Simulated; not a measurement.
# How long does RPA@PBE take for BGe18H28?

BGe18H28 has 47 atoms, and is taken here as neutral and with spin multiplicity 2. A run at the RPA@PBE/def2-SVP level (730 basis functions) needed 19 s, on one NVIDIA H100 GPU and 11 threads of an AMD EPYC 7R13 (Zen 3), building on an earlier run.

Neighbour distances: Ge–Ge 2.42 to 2.48 Å, B–Ge 2.07 to 2.14 Å, Ge–H 1.54 to 1.55 Å, B–H 1.22 Å. Single points, run with an electronic-structure code. Settings: unrestricted; no search from other starts. Each one ran with one NVIDIA H100 GPU and 11 threads of an AMD EPYC 7R13 (Zen 3).

| Method | Basis | Energy (hartree) | Correlation energy (hartree) | Dipole (D) | Wall time | Notes |
| --- | --- | --- | --- | --- | --- | --- |
| PBE-D4 | def2-SVP (730 functions) | −37417.69827 | – | – | 5.5 s | density fitting; started from an earlier run |
| r²SCAN-D4 | def2-TZVP (1063 functions) | −37427.97311 | – | 0.34 | 11 s | density fitting; started from an earlier run; also forces |
| HF | 6-31G (551 functions) | −37391.56064 | – | – | 7.5 s | density fitting |
| B3LYP-D4 | 6-31G (551 functions) | −37422.66305 | – | – | 8.0 s | density fitting |
| PBE0-D4 | def2-SVP (730 functions) | −37418.72511 | – | – | 11 s | density fitting; started from an earlier run |
| MP2 | def2-SVP (730 functions) | −37397.34786 | −4.29863 | – | 18 s | 163 frozen orbitals; started from an earlier run |
| RPA@PBE | def2-SVP (730 functions) | −37399.07120 | −6.41815 | – | 19 s | 163 frozen orbitals; started from an earlier run |

No ratio to PBE-D4/def2-SVP is drawn for the higher levels, because of different settings or a start from an earlier run.

The RPA@PBE/def2-SVP run was launched with `dft run in.yaml --threads 11 --pin off --events-out ev --progress --plain --max-ram 120832MiB --backend cuda --devices 0, --max-vram 75GiB`.

Times are wall-clock times, each measured once on a shared host, where other jobs can slow it. The program was a development build of December 2026, and later builds may differ in speed. Results belong to these settings; their convergence is not shown here.
